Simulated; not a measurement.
# How long does HSE06 take for Mo17H2S36?

The system is a supercell of composition Mo17H2S36 with a charge of −1 per cell. A run at the HSE06 level (55 atoms, 1×1×1 shifted k mesh) took 78 s, on one NVIDIA H100 GPU and 2 threads of an AMD EPYC 7R13 (Zen 3), building on an earlier run. Every run below took under five minutes.

Cell: 55 atoms, edges of 9.367, 9.367 and 12.083 Å, angles of 90°, 90° and 120°, 16.69 Å³ per atom. Single points with forces, run with an electronic-structure code. Settings: a 1×1×1 shifted k mesh; spin-polarised; total moment held. Hardware for each run: one NVIDIA H100 GPU and 2 threads of an AMD EPYC 7R13 (Zen 3).

| Method | Basis | Gap (eV) | Largest force (eV/Å) | Net moment (μB) | Wall time | Notes |
| --- | --- | --- | --- | --- | --- | --- |
| PBE | PAW (an earlier set), 550 eV | 0.23 | 0.029 | 1.00 | 6.5 s |  |
| r²SCAN | PAW (an earlier set), 500 eV | 0.42 | 0.283 | 1.00 | 20 s |  |
| HSE06 | PAW (an earlier set), 420 eV | – | 0.611 | – | 78 s | started from an earlier run; also populations, field gradients and analysis of states |

No ratio to PBE is drawn for r²SCAN or HSE06, since the runs differ in settings. At one k point in this cell, the results of HSE06 may be off.

Times are wall-clock times, each measured once on a shared host, where other jobs can slow it. Other jobs may have used the GPU too. The program was a development build of December 2026, and later builds may differ in speed. With spin, its times can include a search for a lower state. Gaps lie between the cell's highest filled and lowest empty level on the k mesh. The 1×1×1 mesh is coarse, and a denser one would cost more. Results belong to these settings; their convergence is not shown here.
